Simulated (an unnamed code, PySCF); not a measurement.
How long does CCSD(T) take for CH3BrOSn?

CH3BrOSn (SMILES C[O][Sn][Br]) has 7 atoms, and is taken here as neutral and with spin multiplicity 1. A run at the CCSD(T)/def2-TZVPP level (202 basis functions) finished in 41 s in the unnamed code, on 4 threads of an AMD EPYC 9R45 (Zen 5).

Neighbour distances: Sn–Br 2.55 Å, Sn–O 1.96 Å, C–O 1.40 Å, C–H 1.10 Å. Single points, computed with the unnamed code. Settings: core potential. Each run used 4 threads of an AMD EPYC 9R45 (Zen 5).

Method      Basis                       Energy (hartree)  Correlation energy (hartree)  HOMO–LUMO gap (eV)  Dipole (D)  Wall time  Notes
LDA         def2-TZVPP (202 functions)  −2898.91794       –                             3.37                –           0.50 s
revPBE-D4   def2-TZVPP (202 functions)  −2903.52805       –                             3.42                –           0.75 s
B97M-V      def2-TZVPP (202 functions)  −2903.23359       –                             3.66                –           3.0 s
r²SCAN-D4   def2-TZVPP (202 functions)  −2903.72663       –                             3.75                1.81        1.5 s      also forces
HSE06-D4    def2-TZVPP (202 functions)  −2903.30030       –                             4.41                –           1.2 s
PBE0-D4     def2-TZVPP (202 functions)  −2903.30315       –                             5.16                –           1.1 s
r²SCANh-D4  def2-TZVPP (202 functions)  −2903.70647       –                             4.42                –           1.7 s
PBE-QIDH    def2-TZVPP (202 functions)  −2902.77240       –                             –                   –           2.1 s      15 frozen orbitals
MP2         def2-QZVPP (375 functions)  −2901.98461       −1.55583                      –                   –           6.5 s      15 frozen orbitals
RPA@PBE     def2-TZVPP (202 functions)  −2901.78941       −1.48084                      –                   –           2.0 s      15 frozen orbitals
CCSD(T)     def2-TZVPP (202 functions)  −2901.40746       −1.03589                      –                   –           41 s       15 frozen orbitals

On like hardware and at like settings, PBE-QIDH/def2-TZVPP took about 0.71 times as long as B97M-V/def2-TZVPP, RPA@PBE/def2-TZVPP about 0.69 times and CCSD(T)/def2-TZVPP about 14 times. A ratio under one can come from fewer iterations or a quieter host. No ratio to B97M-V/def2-TZVPP is drawn for MP2/def2-QZVPP, since the runs differ in settings.

The geometry is the same as above. Single points, computed with PySCF 2.14.0. Settings: def2-SVP (101 functions); core potential. Each run used 1 thread of an Intel Xeon at 2.5 GHz (Skylake/Cascade Lake).

Method   Energy (hartree)  Correlation energy (hartree)  HOMO–LUMO gap (eV)  Dipole (D)  Notes
BLYP     −2903.20075       –                             3.32                1.51        also forces
HF       −2899.90641       –                             10.05               1.92        also forces
PBE0     −2902.83783       –                             5.15                1.74        also forces
CCSD(T)  −2900.60065       −0.69424                      –                   –           15 frozen orbitals

No ratio to BLYP is drawn for PBE0 or CCSD(T), because of different settings or possibly different loads on the hosts.

The CCSD(T)/def2-TZVPP run was launched with:
    dft run in.yaml --threads 4 --pin off --events-out ev --progress --plain --max-ram 10444MiB

Times are wall-clock times, each measured once on a shared host, where other jobs can slow it. The unnamed code was a development build of December 2026, and later builds may differ in speed. Unless noted, its times include a search for a lower state from other starts. The results hold for the settings shown, and need not be converged.
